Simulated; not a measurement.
# The cost of calculations on CoF2

CoF2 has 3 atoms, and is taken here with a charge of −1 and with spin multiplicity 3, which need not be its ground state. A run at the CCSD(T)/def2-TZVPD level (128 basis functions) needed 76 s, on 4 threads of an Arm Neoverse V2, building on an earlier run. Every run below took under five minutes.

Neighbour distances: Co–F 1.72 Å. Single points, run with an electronic-structure code. Settings: def2-TZVPD (128 functions); unrestricted. Each run used 4 threads of an Arm Neoverse V2.

| Method | Energy (hartree) | Correlation energy (hartree) | Wall time | Notes |
| --- | --- | --- | --- | --- |
| PBE-D4 | −1582.27991 | – | 5.5 s | no search from other starts; started from an earlier run |
| r²SCAN-D4 | −1582.60227 | – | 18 s | no search from other starts; started from an earlier run |
| PBE0-D4 | −1582.26547 | – | 32 s |  |
| CCSD(T) | −1581.51087 | −1.05374 | 76 s | 7 frozen orbitals; no search from other starts; started from an earlier run |

No ratio to PBE-D4 is drawn for r²SCAN-D4, PBE0-D4 or CCSD(T), because of different settings or a start from an earlier run. The highest filled level lies above zero in at least one run, where the extra charge is then held only by the finite basis. ⟨S²⟩ of the unrestricted determinant reaches 2.77, against 2.00 for a pure spin state. The T1 diagnostic reaches 0.067, so coupled cluster is less dependable here than usual.

The CCSD(T) run was launched with `dft run in.yaml --threads 4 --pin off --events-out ev --progress --plain --max-ram 3916MiB`.

Times are wall-clock times, each measured once on a host shared with other jobs, which makes it rough. The times of the program are those of a development build of December 2026. Unless noted, its times include a search for a lower state from other starts. The results hold for the settings shown, and need not be converged.
